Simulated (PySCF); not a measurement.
# The cost of calculations on C7H6OS

C7H6OS (SMILES O=Cc1ccc(S)cc1) has 15 atoms, and is taken here as neutral and with spin multiplicity 1. An NMR calculation at the PBE0/pcSseg-1 level (190 basis functions) took 3.1 min in PySCF, on 1 thread of an Intel Xeon at 2.5 GHz. Every run below took under five minutes.

Neighbour distances include: C–S 1.76 Å, C–O 1.21 Å, C–C 1.38 to 1.46 Å, S–H 1.33 Å. NMR calculations, computed with PySCF 2.14.0 (with in-house routines). Settings: density fitting. Each run used 1 thread of an Intel Xeon at 2.5 GHz.

| Method | Basis | Mean C shielding (ppm) | Mean H shielding (ppm) | HOMO–LUMO gap (eV) | Wall time | Notes |
| --- | --- | --- | --- | --- | --- | --- |
| BP86 | pcSseg-1 (190 functions) | 39.1 | 24.35 | 3.11 | 2.9 min |  |
| PBE0 | pcSseg-1 (190 functions) | 41.3 | 24.23 | 4.95 | 3.1 min | also field gradients and a triplet excitation |
| WP04 | MINI (55 functions) | 102.8 | 22.23 | 3.85 | 62 s | continuum solvent, benzene; also field gradients and a triplet excitation |

No ratio to BP86/pcSseg-1 is drawn for PBE0/pcSseg-1 or WP04/MINI, since the runs differ in settings. A busy host probably lengthened the runs of BP86/pcSseg-1, PBE0/pcSseg-1 and WP04/MINI.

Each time is the wall time of a single run on a shared host, where other jobs can slow it. The results hold for the settings shown, and need not be converged.
